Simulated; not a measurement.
# SnSi3: results and run times by method

SnSi3 has 4 atoms, and is taken here as neutral and with spin multiplicity 1. A run at the CCSD(T)/def2-TZVPPD level (200 basis functions) took 65 s, on 4 threads of an Arm Neoverse N1, building on an earlier run. Every run below took under five minutes.

Neighbour distances: Sn–Si 2.61 Å, Si–Si 2.31 to 2.39 Å. Single points, computed with an electronic-structure code. Settings: no search from other starts; core potential. Hardware for each run: 4 threads of an Arm Neoverse N1.

| Method | Basis | Energy (hartree) | Correlation energy (hartree) | HOMO–LUMO gap (eV) | Wall time | Notes |
| --- | --- | --- | --- | --- | --- | --- |
| PBE-D4 | def2-TZVPD (185 functions) | −1082.36128 | – | 1.07 | 3.1 s | started from an earlier run |
| r²SCAN-D4 | def2-TZVPD (185 functions) | −1082.77855 | – | 1.25 | 6.5 s | started from an earlier run |
| PBE0-D4 | def2-TZVPD (185 functions) | −1082.42963 | – | 2.50 | 4.3 s |  |
| CCSD(T) | def2-TZVPPD (200 functions) | −1080.79043 | −0.68333 | – | 65 s | 19 frozen orbitals; started from an earlier run |

No ratio to PBE-D4/def2-TZVPD is drawn for r²SCAN-D4/def2-TZVPD, PBE0-D4/def2-TZVPD or CCSD(T)/def2-TZVPPD, because of different settings or a start from an earlier run.

The CCSD(T)/def2-TZVPPD run was launched with `dft run in.yaml --threads 4 --pin off --events-out ev --progress --plain --max-ram 4787MiB`.

Each time is the wall time of a single run on a shared host, where other jobs can slow it. The times of the program are those of a development build of December 2026. Results belong to these settings; their convergence is not shown here.
